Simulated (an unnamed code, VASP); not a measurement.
# What r²SCAN cost for CdSe2

The system is a crystal of composition CdSe2. A relaxation of cell and atoms at the r²SCAN+rVV10 level (3 atoms, 8×8×8 k mesh) took 2.3 min in the unnamed code, on 2 threads of an Intel Xeon at 2.5 GHz (Skylake/Cascade Lake).

Starting cell: 3 atoms, space group R-3m, edges of 5.747 Å, angles of 39.1°, 22.59 Å³ per atom. Relaxation of cell and atoms, run with the unnamed code. Settings: plane waves to 500 eV with PAW; an 8×8×8 k mesh; no spin polarisation. r²SCAN+rVV10 took 2.3 min on 2 threads of an Intel Xeon at 2.5 GHz (Skylake/Cascade Lake). Result: relaxed volume 23.30 Å³/atom, no gap.

The cell is the same as at the start above. Single point with forces, stress and fields on a grid, computed with VASP 6.6.1. Settings: plane waves to 520 eV with PAW (Cd, Se); a 6×6×6 k mesh; no spin polarisation; PBEsol. Result: no gap, pressure 0.4 GPa, largest force 0.046 eV/Å.

The r²SCAN+rVV10 run was launched with `dft run input.yaml --threads 2 --pin off --max-ram 2211MiB --backend cpu --events-out ev --progress --plain --runs-dir out`.

Each time is the wall time of a single run on a shared host, where other jobs can slow it. The unnamed code was a development build of December 2026, and later builds may differ in speed. Results belong to these settings; their convergence is not shown here.
